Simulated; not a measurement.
# The cost of calculations on GeSiF

GeSiF has 3 atoms, and is taken here as neutral and with spin multiplicity 2. A run at the CCSD(T)/cc-pVDZ level (59 basis functions) took 41 s, on 1 thread of an Arm Neoverse V2. Every run below took under five minutes.

Neighbour distances: Ge–Si 2.42 Å, Ge–F 1.76 Å. Single points, run with an electronic-structure code. Settings: cc-pVDZ (59 functions). Each one ran with 1 thread of an Arm Neoverse V2.

| Method | Energy (hartree) | Correlation energy (hartree) | Wall time | Notes |
| --- | --- | --- | --- | --- |
| PBE | −2465.69517 | – | 24 s | unrestricted |
| r²SCAN | −2466.16580 | – | 73 s | unrestricted |
| HF | −2463.66432 | – | 13 s | unrestricted |
| B3LYP | −2466.30859 | – | 33 s | unrestricted |
| PBE0 | −2465.76686 | – | 27 s | unrestricted |
| ωB97M-V | −2466.08721 | – | 33 s | unrestricted |
| B2PLYP | −2465.63092 | – | 40 s | 20 frozen orbitals; unrestricted |
| MP2 | −2463.96856 | −0.31949 | 12 s | 20 frozen orbitals; restricted open-shell; also forces |
| RPA@PBE | −2464.14888 | −0.53326 | 35 s | 20 frozen orbitals; unrestricted |
| CCSD(T) | −2464.01097 | −0.36191 | 41 s | 20 frozen orbitals; restricted open-shell |

No ratio to PBE is drawn for the higher levels, because of different settings or searches for a lower state. ⟨S²⟩ of the unrestricted determinant reaches 1.70, against 0.75 for a pure spin state. MP2 gives 88 % of the correlation energy of CCSD(T). The T1 diagnostic reaches 0.064, so coupled cluster is less dependable here than usual.

The CCSD(T) run was launched with `dft run in.yaml --threads 1 --pin off --events-out ev --progress --plain --max-ram 2393MiB`.

Times are wall-clock times, each measured once on a host shared with other jobs, which makes it rough. The program was a development build of December 2026, and later builds may differ in speed. Unless noted, its times include a search for a lower state from other starts. The results hold for the settings shown, and need not be converged.
